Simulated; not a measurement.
# What PBE and CCSD(T) cost for C2H3NO

C2H3NO has 7 atoms, and is taken here with a charge of +1 and with spin multiplicity 2. A run at the CCSD(T)/def2-TZVPP level (166 basis functions) finished in 83 s, on 2 threads of an Intel Xeon Platinum 8488C (Sapphire Rapids).

Neighbour distances include: C–O 1.31 Å, C–N 1.35 Å, C–C 1.20 Å, O–H 0.96 Å. Single points, run with an electronic-structure code. Settings: unrestricted. Hardware for each run: 2 threads of an Intel Xeon Platinum 8488C (Sapphire Rapids).

| Method | Basis | Energy (hartree) | Correlation energy (hartree) | Wall time | Notes |
| --- | --- | --- | --- | --- | --- |
| PBE-D4 | def2-TZVPP (166 functions) | −207.43976 | – | 2.2 s |  |
| r²SCAN-D4 | def2-TZVPP (166 functions) | −207.55950 | – | 3.8 s |  |
| B3LYP-D4 | def2-TZVPP (166 functions) | −207.67700 | – | 2.9 s |  |
| PBE0-D4 | def2-TZVPP (166 functions) | −207.43557 | – | 3.1 s |  |
| ωB97M-V | def2-TZVPP (166 functions) | −207.59606 | – | 15 s |  |
| B2PLYP | def2-TZVPP (166 functions) | −207.50921 | – | 5.5 s | 4 frozen orbitals |
| MP2 | def2-QZVPP (318 functions) | −207.25994 | −0.75058 | 31 s | 4 frozen orbitals |
| CCSD(T) | def2-TZVPP (166 functions) | −207.25526 | −0.75466 | 83 s | 4 frozen orbitals |

No ratio to PBE-D4/def2-TZVPP is drawn for the higher levels, because of different settings or searches for a lower state.

The CCSD(T)/def2-TZVPP run was launched with `dft run in.yaml --threads 2 --pin off --events-out ev --progress --plain --max-ram 4352MiB`.

Each time is the wall time of a single run on a host shared with other jobs, which makes it rough. The times of the program are those of a development build of December 2026. Unless noted, its times include a search for a lower state from other starts. The results hold for the settings shown, and need not be converged.
